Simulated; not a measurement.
# How long does CCSD(T) take for CH2BClSi?

CH2BClSi has 6 atoms, and is taken here as neutral and with spin multiplicity 1. A run at the CCSD(T)/def2-TZVPP level (174 basis functions) took 25 s, on 2 threads of an Arm Neoverse V2. Every run below took under a minute.

Neighbour distances include: Si–Cl 2.36 Å, C–Cl 1.82 Å, Si–C 2.17 Å, B–Si 1.94 Å. Single points, computed with an electronic-structure code. Settings: def2-TZVPP (174 functions). Each run used 2 threads of an Arm Neoverse V2.
- PBE-D4: 1.5 s; energy −813.37646 hartree
- r²SCAN-D4: 3.2 s; energy −813.69306 hartree
- B3LYP-D4: 2.3 s; energy −813.83815 hartree
- PBE0-D4: 2.1 s; energy −813.44080 hartree, HOMO–LUMO gap 4.28 eV
- ωB97M-V: 7.5 s; energy −813.72405 hartree
- CCSD(T) (12 frozen orbitals): 25 s; energy −812.69639 hartree, correlation energy −0.62892 hartree

At the same numerical settings on the same kind of machine, r²SCAN-D4 took about 2.1 times as long as PBE-D4, ωB97M-V about 5.0 times and CCSD(T) about 16 times.

The CCSD(T) run was launched with `dft run in.yaml --threads 2 --pin off --events-out ev --progress --plain --max-ram 4352MiB`.

Each time is the wall time of a single run on a shared host, where other jobs can slow it. The times of the program are those of a development build of December 2026. Unless noted, its times include a search for a lower state from other starts. Results belong to these settings; their convergence is not shown here.
